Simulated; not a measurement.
# Timings for CH3ClS2W: BLYP, CCSD(T) and more

CH3ClS2W (SMILES [CH3][W](=[S])(=[S])[Cl]) has 8 atoms, and is taken here as neutral and with spin multiplicity 1. A run at the CCSD(T)/def2-TZVPP level (255 basis functions) needed 4.9 min, on 4 threads of an Arm Neoverse V2.

Neighbour distances: W–Cl 2.25 Å, W–S 2.11 Å, W–C 2.09 Å, C–H 1.09 to 1.10 Å. Single points, computed with an electronic-structure code. Settings: core potential. Hardware for each run: 4 threads of an Arm Neoverse V2.

| Method | Basis | Energy (hartree) | Correlation energy (hartree) | HOMO–LUMO gap (eV) | Dipole (D) | Wall time | Notes |
| --- | --- | --- | --- | --- | --- | --- | --- |
| BLYP-D4 | def2-TZVPP (255 functions) | −1363.81732 | – | 2.37 | – | 2.9 s |  |
| revPBE-D4 | def2-TZVPP (255 functions) | −1363.69127 | – | 2.42 | – | 2.9 s |  |
| B97M-V | def2-TZVPP (255 functions) | −1363.50723 | – | 2.80 | – | 13 s |  |
| r²SCAN-D4 | def2-TZVPP (255 functions) | −1363.76578 | – | 2.71 | 2.21 | 7.0 s | also forces |
| HSE06-D4 | def2-TZVPP (255 functions) | −1363.31580 | – | 3.45 | – | 4.9 s |  |
| LC-ωPBE | def2-TZVPP (255 functions) | −1363.42259 | – | 8.75 | – | 3.7 s |  |
| PBE0-D4 | def2-TZVPP (255 functions) | −1363.34078 | – | 4.21 | – | 4.6 s |  |
| PBE-QIDH | def2-TZVPP (255 functions) | −1362.97896 | – | – | – | 8.0 s | 16 frozen orbitals |
| MP2 | def2-QZVPP (438 functions) | −1362.14757 | −1.36285 | – | – | 23 s | 16 frozen orbitals |
| RPA@PBE | def2-TZVPP (255 functions) | −1362.52015 | −1.85157 | – | – | 6.5 s | 16 frozen orbitals |
| CCSD(T) | def2-TZVPP (255 functions) | −1362.04638 | −1.29970 | – | – | 4.9 min | 16 frozen orbitals |

At the same numerical settings on the same kind of machine, PBE-QIDH/def2-TZVPP took about 2.8 times as long as BLYP-D4/def2-TZVPP, RPA@PBE/def2-TZVPP about 2.3 times and CCSD(T)/def2-TZVPP about 100 times. No ratio to BLYP-D4/def2-TZVPP is drawn for r²SCAN-D4/def2-TZVPP or MP2/def2-QZVPP, since the runs differ in settings.

The CCSD(T)/def2-TZVPP run was launched with `dft run in.yaml --threads 4 --pin off --events-out ev --progress --plain --max-ram 10444MiB`.

Each time is the wall time of a single run on a shared host, where other jobs can slow it. The times of the program are those of a development build of December 2026. Unless noted, its times include a search for a lower state from other starts. The results hold for the settings shown, and need not be converged.
